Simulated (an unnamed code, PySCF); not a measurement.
# What r²SCAN cost for C6H5FSi

C6H5FSi (SMILES C#CC1=CC=C(F)[SiH2]1) has 13 atoms, and is taken here as neutral and with spin multiplicity 1.

Neighbour distances include: Si–C 1.90 Å, C–F 1.35 Å, C–C 1.20 to 1.45 Å, Si–H 1.46 Å. Single points, run with the unnamed code. Each one ran with 2 threads of an Intel Xeon 6975P-C (Granite Rapids).

| Method | Basis | Energy (hartree) | HOMO–LUMO gap (eV) | Wall time | Notes |
| --- | --- | --- | --- | --- | --- |
| r²SCAN-D4 | def2-SVP (141 functions) | −620.31920 | 2.74 | 1.6 s | no search from other starts |
| HF | STO-3G (49 functions) | −610.85123 | – | 0.22 s |  |

No cost ratio is given, since the runs differ in settings.

Neighbour distances include: Si–C 1.90 Å, C–F 1.35 Å, C–C 1.20 to 1.45 Å, Si–H 1.46 Å. NMR calculation with field gradients, a triplet excitation and fields on a grid, run with PySCF 2.14.0 (with in-house routines). Settings: pcSseg-1 (168 functions); density fitting; PBE0. Result: mean C shielding 57.2 ppm, mean H shielding 26.48 ppm, HOMO–LUMO gap 4.29 eV.

The r²SCAN-D4/def2-SVP run was launched with `dft run input.yaml --threads 2 --pin off --max-ram 5220MiB --events-out events.jsonl --progress --plain --runs-dir runs`.

Times are wall-clock times, each measured once on a host shared with other jobs, which makes it rough. The times of the unnamed code are those of a development build of December 2026. Unless noted, its times include a search for a lower state from other starts. The results hold for the settings shown, and need not be converged.
